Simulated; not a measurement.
# How long does r²SCAN take for Si2NHF?

Si2NHF (SMILES F[Si]#[N+][SiH]) has 5 atoms, and is taken here with a charge of +1 and with spin multiplicity 1. A run at the r²SCAN-D4/def2-SVP level (69 basis functions) needed 3.3 s, on 1 thread of an AMD EPYC 7R43 (Zen 3).

Neighbour distances: Si–F 1.61 Å, Si–N 1.59 to 1.86 Å, Si–H 1.44 Å. Single points, computed with an electronic-structure code. Each one ran with 1 thread of an AMD EPYC 7R43 (Zen 3).
- r²SCAN-D4 (def2-SVP, 69 functions; no search from other starts): 3.3 s; energy −733.42594 hartree, HOMO–LUMO gap 2.77 eV
- HF (STO-3G, 29 functions): 0.45 s; energy −723.30736 hartree

No cost ratio is given, since the runs differ in settings.

The r²SCAN-D4/def2-SVP run was launched with `dft run input.yaml --threads 1 --pin off --max-ram 2610MiB --events-out events.jsonl --progress --plain --runs-dir runs`.

Each time is the wall time of a single run on a shared host, where other jobs can slow it. The program was a development build of December 2026, and later builds may differ in speed. Unless noted, its times include a search for a lower state from other starts. The results hold for the settings shown, and need not be converged.
